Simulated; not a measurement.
# What PBEsol and HSE06 cost for MgZnTe2

The system is a periodic cell of composition MgZnTe2. A run at the HSE06 level (64 atoms, 1×1×1 k mesh) needed 60 s, on one NVIDIA GB300 GPU and 8 threads of an Arm Neoverse V2. Every run below took under five minutes.

Cell: 64 atoms, space group P1, edges of 12.504 Å, angles of 90°, 30.54 Å³ per atom. Single point with forces, populations and analysis of states, computed with an electronic-structure code. Settings: plane waves to 420 eV with PAW; a 1×1×1 k mesh; no spin polarisation. HSE06 took 60 s on one NVIDIA GB300 GPU and 8 threads of an Arm Neoverse V2. Result: gap 2.70 eV, largest force 0.201 eV/Å.

Starting cell: 64 atoms, space group P1, edges of 12.505 Å, angles of 90°, 30.55 Å³ per atom. Relaxation of the atoms and part of the cell, run with an electronic-structure code. Further output: populations. Settings: plane waves to 420 eV with PAW; a 1×1×1 shifted k mesh; no spin polarisation; symmetry off. PBEsol took 11 s on one NVIDIA GB300 GPU and 8 threads of an Arm Neoverse V2. Result: relaxed volume 30.54 Å³/atom, gap 2.40 eV.

The HSE06 run was launched with `dft run in.yaml --threads 8 --pin off --max-ram 118750MiB --runs-dir r --events-out ev --progress --plain --backend cuda --devices 0,`.

Times are wall-clock times, each measured once on a shared host, where other jobs can slow it. Other jobs may have used the GPU too. The program was a development build of December 2026, and later builds may differ in speed. Gaps are read on the k mesh, which can miss the band edges. Results belong to these settings; their convergence is not shown here.
